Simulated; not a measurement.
# SrLa35O53 at 3 levels of theory: results, times and hardware

The system is a supercell of composition SrLa35O53 with a charge of −1 per cell. A run at the HSE06 level (89 atoms, 1×1×1 k mesh) finished in 5.9 min, on 8 threads of an Intel Xeon Platinum 8259CL (Cascade Lake), building on an earlier run.

Cell: 89 atoms, edges of 11.822, 11.822 and 12.376 Å, angles of 90°, 90° and 120°, 16.83 Å³ per atom. Single points with forces, run with an electronic-structure code. Settings: no spin polarisation. Each one ran with 8 threads of an Intel Xeon Platinum 8259CL (Cascade Lake).
- PBE (plane waves to 420 eV with PAW (an earlier set); 2×2×2 shifted mesh; started from an earlier run; also populations and analysis of states): 1.9 min; gap 0.61 eV, largest force 0.059 eV/Å
- r²SCAN (plane waves to 500 eV with PAW (an earlier set); 1×1×1 mesh): 26 s; gap 0.73 eV, largest force 0.080 eV/Å
- HSE06 (plane waves to 420 eV with PAW (an earlier set); 1×1×1 mesh; started from an earlier run; also populations and analysis of states): 5.9 min; gap 1.22 eV, largest force 0.296 eV/Å

No ratio to PBE is drawn for r²SCAN or HSE06, since the runs differ in settings.

The HSE06 run was launched with `dft run input.yaml --threads 8 --pin off --max-ram 19783MiB --backend cpu --events-out ev --progress --plain --runs-dir out`.

Each time is the wall time of a single run on a shared host, where other jobs can slow it. The program was a development build of December 2026, and later builds may differ in speed. Gaps lie between the cell's highest filled and lowest empty level on the k mesh. The results hold for the settings shown, and need not be converged.
